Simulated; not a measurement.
# C2H7ClGeSi2 at 3 levels of theory: results, times and hardware

C2H7ClGeSi2 (SMILES C#C[Si]([SiH3])(Cl)[GeH3]) has 13 atoms, and is taken here as neutral and with spin multiplicity 1. A run at the CCSD(T)/def2-SVP level (149 basis functions) needed 27 s, on 4 threads of an Arm Neoverse V1. Every run below took under a minute.

Neighbour distances include: Ge–Si 2.39 Å, Si–Cl 2.10 Å, Si–Si 2.35 Å, Si–C 1.83 Å. Single points, computed with an electronic-structure code. Hardware for each run: 4 threads of an Arm Neoverse V1.

| Method | Basis | Energy (hartree) | Correlation energy (hartree) | Wall time | Notes |
| --- | --- | --- | --- | --- | --- |
| MP2 | def2-TZVPP (334 functions) | −3193.59728 | −0.99594 | 12 s | 26 frozen orbitals |
| CCSD(T) | def2-SVP (149 functions) | −3192.78946 | −0.90474 | 27 s | 26 frozen orbitals |

No cost ratio is given, since the runs differ in settings.

Another geometry was used too. Neighbour distances include: Ge–Si 2.36 Å, Si–Cl 2.05 Å, Si–Si 2.33 Å, Si–C 1.86 Å. Single point, run with an electronic-structure code. Settings: def2-SVP (149 functions); no search from other starts. r²SCAN-D4 took 2.0 s on 4 threads of an Arm Neoverse V1. Result: energy −3195.80996 hartree.

The CCSD(T)/def2-SVP run was launched with `dft run input.yaml --threads 4 --pin off --max-ram 7830MiB --events-out events.jsonl --progress --plain --runs-dir runs`.

Each time is the wall time of a single run on a host shared with other jobs, which makes it rough. The program was a development build of December 2026, and later builds may differ in speed. Unless noted, its times include a search for a lower state from other starts. Results belong to these settings; their convergence is not shown here.
